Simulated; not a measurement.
CH6BClGe at 2 levels of theory: results, times and hardware

CH6BClGe has 10 atoms, and is taken here as neutral and with spin multiplicity 1. A run at the r²SCAN-D4/def2-SVP level (108 basis functions) needed 3.9 s, on 1 thread of an Arm Neoverse V1.

Neighbour distances: Ge–Cl 2.13 Å, B–C 1.60 Å, C–H 1.09 Å, B–H 1.18 to 1.30 Å. No bond of normal length joins CH6B and GeCl, which come within 2.01 Å. Single points, computed with an electronic-structure code. Each run used 1 thread of an Arm Neoverse V1.

Method     Basis                     Energy (hartree)  Wall time  Notes
r²SCAN-D4  def2-SVP (108 functions)  −2603.24941       3.9 s      no search from other starts
HF         STO-3G (43 functions)     −2571.57965       0.55 s

No cost ratio is given, since the runs differ in settings.

The r²SCAN-D4/def2-SVP run was launched with:
    dft run input.yaml --threads 1 --pin off --max-ram 2610MiB --events-out events.jsonl --progress --plain --runs-dir runs

Times are wall-clock times, each measured once on a host shared with other jobs, which makes it rough. The program was a development build of December 2026, and later builds may differ in speed. Unless noted, its times include a search for a lower state from other starts. Results belong to these settings; their convergence is not shown here.
